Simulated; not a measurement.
# The cost of calculations on W2Si

W2Si has 3 atoms, and is taken here as neutral and with spin multiplicity 5, which need not be its ground state. A run at the CCSD(T)/def2-TZVPP level (154 basis functions) finished in 34 s, on 4 threads of an Intel Xeon 6975P-C (Granite Rapids), building on an earlier run. Every run below took under a minute.

Neighbour distances: W–W 2.30 Å, W–Si 2.39 Å. Single points, computed with an electronic-structure code. Settings: unrestricted; core potential; started from an earlier run. Each one ran with 4 threads of an Intel Xeon 6975P-C (Granite Rapids).

| Method | Basis | Energy (hartree) | Correlation energy (hartree) | Wall time | Notes |
| --- | --- | --- | --- | --- | --- |
| PBE-D4 | def2-TZVP (117 functions) | −423.46900 | – | 2.4 s | no search from other starts |
| revPBE-D4 | def2-TZVP (117 functions) | −423.62579 | – | 5.5 s | no search from other starts |
| r²SCAN-D4 | def2-TZVP (117 functions) | −423.55321 | – | 12 s | no search from other starts |
| HSE06-D4 | def2-TZVP (117 functions) | −423.36096 | – | 4.4 s | no search from other starts |
| PBE0-D4 | def2-TZVP (117 functions) | −423.36616 | – | 6.0 s |  |
| ωB97X-V | def2-TZVP (117 functions) | −423.32652 | – | 14 s | no search from other starts |
| B2PLYP | def2-TZVP (117 functions) | −423.12267 | – | 3.8 s | 5 frozen orbitals; no search from other starts |
| MP2 | def2-TZVP (117 functions) | −422.30850 | −0.78688 | 4.0 s | 5 frozen orbitals; no search from other starts |
| RPA@PBE | def2-TZVP (117 functions) | −422.64325 | −1.19973 | 2.7 s | 5 frozen orbitals; no search from other starts |
| CCSD(T) | def2-TZVPP (154 functions) | −422.53255 | −1.00554 | 34 s | 5 frozen orbitals; no search from other starts |

No ratio to PBE-D4/def2-TZVP is drawn for the higher levels, because of different settings or a start from an earlier run. ⟨S²⟩ of the unrestricted determinant reaches 7.86, against 6.00 for a pure spin state. The T1 diagnostic reaches 0.090, so coupled cluster is less dependable here than usual.

The CCSD(T)/def2-TZVPP run was launched with `dft run in.yaml --threads 4 --pin off --events-out ev --progress --plain --max-ram 3916MiB`.

Each time is the wall time of a single run on a host shared with other jobs, which makes it rough. The program was a development build of December 2026, and later builds may differ in speed. Unless noted, its times include a search for a lower state from other starts. Results belong to these settings; their convergence is not shown here.
